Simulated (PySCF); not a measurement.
Timings for C10H10Fe: LDA, B3LYP and more

C10H10Fe has 21 atoms, and is taken here with a charge of +1 and with spin multiplicity 2. A run at the B3LYP-D3(BJ)/ma-def2-SVP level (265 basis functions) needed 6.6 min in PySCF, on 1 thread of an Intel Xeon 6975P-C (Granite Rapids).

Neighbour distances: Fe–C 2.05 to 2.13 Å, C–C 1.42 to 1.43 Å, C–H 1.09 Å. Single points, computed with PySCF 2.14.0 (with in-house routines). Settings: ma-def2-SVP (265 functions); unrestricted; density fitting.

Method         Energy (hartree)  Wall time  Hardware
LDA            −1644.21744       5.2 min    1 thread, Intel Xeon 6975P-C (Granite Rapids)
BLYP-D3(BJ)    −1650.08707       9.6 min    1 thread, Intel Xeon 6975P-C (Granite Rapids)
r²SCAN-D3(BJ)  −1649.94028       21 min     1 thread, Arm Neoverse V1
B3LYP-D3(BJ)   −1650.21436       6.6 min    1 thread, Intel Xeon 6975P-C (Granite Rapids)
B97-2          −1650.26455       9.3 min    1 thread, Intel Xeon 6975P-C (Granite Rapids)
HSE06          −1649.51782       12 min     1 thread, Intel Xeon 6975P-C (Granite Rapids)

At the same numerical settings on the same kind of machine, HSE06 took about 2.4 times as long as LDA. No ratio to LDA is drawn for r²SCAN-D3(BJ), since the runs differ in hardware and settings.

Times are wall-clock times, each measured once on a host shared with other jobs, which makes it rough. The results hold for the settings shown, and need not be converged.
